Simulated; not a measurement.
# GaSi3H9: results and run times by method

GaSi3H9 (SMILES [SiH3][Ga]([SiH3])[SiH3]) has 13 atoms, and is taken here as neutral and with spin multiplicity 3, which need not be its ground state. A run at the PBE0/def2-SVPD level (182 basis functions) needed 1.8 min, on 2 threads of an Intel Xeon Platinum 8375C (Ice Lake). Every run below took under five minutes.

Neighbour distances: Ga–Si 2.45 Å, Si–H 1.49 Å. Single point, run with an electronic-structure code. Settings: def2-SVPD (182 functions); unrestricted. PBE0 took 1.8 min on 2 threads of an Intel Xeon Platinum 8375C (Ice Lake). Result: energy −2797.47473 hartree.

Another geometry was used too. Neighbour distances: Ga–Si 2.42 Å, Si–H 1.49 Å. Single point, run with an electronic-structure code. Settings: def2-SVP (131 functions); unrestricted; no search from other starts. revPBE-D4 took 1.9 s on 4 threads of an Arm Neoverse V2. Result: energy −2797.80531 hartree.

The PBE0/def2-SVPD run was launched with `dft run input.yaml --threads 2 --pin off --max-ram 4350MiB --events-out events.jsonl --progress --plain --runs-dir runs`.

Each time is the wall time of a single run on a host shared with other jobs, which makes it rough. The program was a development build of December 2026, and later builds may differ in speed. Unless noted, its times include a search for a lower state from other starts. The results hold for the settings shown, and need not be converged.
